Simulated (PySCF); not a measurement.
# The cost of calculations on C3H4BNO2

C3H4BNO2 (SMILES N#CC=CB(O)O) has 11 atoms, and is taken here as neutral and with spin multiplicity 1. A TDDFT calculation at the PBE0/def2-SVPD level (178 basis functions) took 21 s in PySCF, on 1 thread of an Intel Xeon at 2.6 GHz. Every run below took under a minute.

Neighbour distances include: C–N 1.15 Å, B–O 1.35 to 1.36 Å, C–C 1.34 to 1.41 Å, B–C 1.58 Å. TDDFT calculations with polarisability, computed with PySCF 2.14.0 (with in-house routines). Settings: def2-SVPD (178 functions); density fitting. Hardware for each run: 1 thread of an Intel Xeon at 2.6 GHz.

| Method | Lowest singlet excitation (eV) | HOMO–LUMO gap (eV) | Wall time | Notes |
| --- | --- | --- | --- | --- |
| BP86 | 5.27 | 4.16 | 28 s | 1 singlet and 5 triplets; Tamm–Dancoff |
| PBE0 | 5.80 | 6.16 | 21 s | 6 singlets and 2 triplets |

No cost ratio is given, since the runs differ in settings.

Each time is the wall time of a single run on a host shared with other jobs, which makes it rough. Results belong to these settings; their convergence is not shown here.
